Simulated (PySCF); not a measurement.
# CH5B2ClO: results and run times by method

CH5B2ClO (SMILES BOB(C)Cl) has 10 atoms, and is taken here as neutral and with spin multiplicity 1. A run at the PBE0/def2-SVP level (99 basis functions) finished in 56 s in PySCF, on 1 thread of an Intel Xeon at 2.7 GHz. Every run below took under a minute.

Neighbour distances include: B–Cl 1.76 Å, B–O 1.30 Å, B–C 1.59 Å, C–H 1.09 Å. Single points with forces, computed with PySCF 2.14.0. Hardware for each run: 1 thread of an Intel Xeon at 2.7 GHz.
- PBE (6-31G**, 99 functions): 58 s; energy −625.92392 hartree, HOMO–LUMO gap 5.62 eV, dipole 1.50 D
- SVWN5 (def2-SVP, 99 functions): 41 s; energy −623.12130 hartree, HOMO–LUMO gap 5.24 eV, dipole 1.20 D
- HF (def2-SVP, 99 functions): 11 s; energy −624.38198 hartree, HOMO–LUMO gap 15.09 eV, dipole 1.47 D
- B3LYP (6-31G*, 89 functions; Cartesian functions): 43 s; energy −626.37217 hartree, HOMO–LUMO gap 7.71 eV, dipole 1.53 D
- PBE0 (def2-SVP, 99 functions): 56 s; energy −625.74395 hartree, HOMO–LUMO gap 7.93 eV, dipole 1.30 D

With matching settings and hardware, PBE0/def2-SVP took about 1.3 times as long as SVWN5/def2-SVP. No ratio to SVWN5/def2-SVP is drawn for B3LYP/6-31G*, since the runs differ in settings.

The PBE0/def2-SVP run was launched with `OMP_NUM_THREADS=1 python run.py`.

Each time is the wall time of a single run on a host shared with other jobs, which makes it rough. Results belong to these settings; their convergence is not shown here.
